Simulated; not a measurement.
# Ga2SnO4 at 3 levels of theory: results, times and hardware

The system is a periodic cell of composition Ga2SnO4. A run at the HSE06 level (7 atoms, 4×4×4 k mesh) took 13 min, on 1 thread of an Intel Xeon 6975P-C (Granite Rapids).

Cell: 7 atoms, space group P1, edges of 5.252, 5.238 and 5.287 Å, angles of 63.8°, 65.4° and 65.6°, 16.27 Å³ per atom. Single points, run with an electronic-structure code. Settings: no spin polarisation. Each run used 1 thread of an Intel Xeon 6975P-C (Granite Rapids).

| Method | Basis | k mesh | Gap (eV) | Pressure (GPa) | Largest force (eV/Å) | Wall time | Notes |
| --- | --- | --- | --- | --- | --- | --- | --- |
| PBE | PAW, 420 eV | 6×6×6 | 2.74 | – | – | 20 s | started from an earlier run; also analysis of states |
| r²SCAN | PAW, 500 eV | 6×6×6 | 3.15 | −4.9 | 0.489 | 47 s | also forces and stress |
| HSE06 | PAW, 420 eV | 4×4×4 | 3.84 | −4.5 | 0.637 | 13 min | also forces, stress, bands on a path, DOS, populations and fields on a grid |

No ratio to PBE is drawn for r²SCAN or HSE06, since the runs differ in settings.

The HSE06 run was launched with `dft run input.yaml --threads 1 --pin off --max-ram 2560MiB --backend cpu --events-out ev --progress --plain --runs-dir out`.

Each time is the wall time of a single run on a host shared with other jobs, which makes it rough. The program was a development build of December 2026, and later builds may differ in speed. Gaps are read on the k mesh, which can miss the band edges. The results hold for the settings shown, and need not be converged.
